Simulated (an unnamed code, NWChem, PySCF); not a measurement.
AlH2OF3: results and run times by method

AlH2OF3 has 7 atoms, and is taken here as neutral and with spin multiplicity 1. A run at the CCSD(T)/def2-TZVPP level (194 basis functions) finished in 56 s in the unnamed code, on 4 threads of an Arm Neoverse V2, building on an earlier run.

Neighbour distances: Al–F 1.66 to 1.67 Å, Al–O 1.95 Å, O–H 0.97 Å. Single points, computed with the unnamed code. Settings: no search from other starts; started from an earlier run. Hardware for each run: 4 threads of an Arm Neoverse V2.

Method     Basis                       Energy (hartree)  Correlation energy (hartree)  HOMO–LUMO gap (eV)  Wall time  Notes
LDA        def2-TZVP (173 functions)   −615.34298        –                             6.93                0.55 s
PBE-D4     def2-TZVP (173 functions)   −618.34027        –                             6.81                1.0 s
B97M-V     def2-TZVP (173 functions)   −618.64976        –                             7.68                3.6 s
r²SCAN-D4  def2-TZVP (173 functions)   −618.66236        –                             8.04                2.0 s
HSE06-D4   def2-TZVP (173 functions)   −618.34096        –                             9.02                1.3 s
PBE0-D4    def2-TZVP (173 functions)   −618.36263        –                             9.81                1.4 s
ωB97M-V    def2-TZVP (173 functions)   −618.73675        –                             13.92               4.2 s
PBE-QIDH   def2-TZVP (173 functions)   −618.23636        –                             –                   2.4 s      9 frozen orbitals
MP2        def2-TZVP (173 functions)   −617.80526        −1.08055                      –                   1.1 s      9 frozen orbitals
RPA@PBE    def2-TZVP (173 functions)   −618.27218        −1.60723                      –                   2.3 s      9 frozen orbitals
CCSD(T)    def2-TZVPP (194 functions)  −617.84966        −1.12189                      –                   56 s       9 frozen orbitals

No ratio to PBE-D4/def2-TZVP is drawn for the higher levels, because of different settings or a start from an earlier run.

Another geometry was used too. Neighbour distances: Al–F 1.64 to 1.66 Å, Al–O 1.94 Å, O–H 0.96 to 0.97 Å. Single points, run with PySCF 2.14.0. Settings: def2-TZVPP (194 functions); density fitting. Hardware for each run: 2 threads of an Intel Xeon 6975P-C (Granite Rapids).

Method     Energy (hartree)  Correlation energy (hartree)  HOMO–LUMO gap (eV)  Dipole (D)  Notes
PBE-D4     −618.34298        –                             6.75                5.30
r²SCAN-D4  −618.66592        –                             7.97                5.38
PBE0-D4    −618.36617        –                             9.74                5.40
PBE-QIDH   −618.24258        –                             –                   –           9 frozen orbitals
MP2        −617.81502        −1.08545                      –                   –           9 frozen orbitals
CCSD(T)    −617.85065        −1.12107                      –                   –           9 frozen orbitals

MP2 gives 97 % of the correlation energy of CCSD(T).

Another geometry was used too. Neighbour distances: Al–F 1.64 to 1.65 Å, Al–O 1.94 Å, O–H 0.97 Å. Single points with forces, run with NWChem 7.3.0. Hardware for each run: 1 thread of an Intel Xeon 6975P-C (Granite Rapids).

Method  Basis                      Energy (hartree)  Correlation energy (hartree)  HOMO–LUMO gap (eV)  Dipole (D)  Notes
B3LYP   6-31G* (78 functions)      −618.62596        –                             8.93                5.44
MP2     def2-SVPD (132 functions)  −617.05700        −0.86452                      –                   –           9 frozen orbitals

The CCSD(T)/def2-TZVPP (unnamed code) run was launched with:
    dft run in.yaml --threads 4 --pin off --events-out ev --progress --plain --max-ram 3916MiB

Each time is the wall time of a single run on a shared host, where other jobs can slow it. The unnamed code was a development build of December 2026, and later builds may differ in speed. Results belong to these settings; their convergence is not shown here.
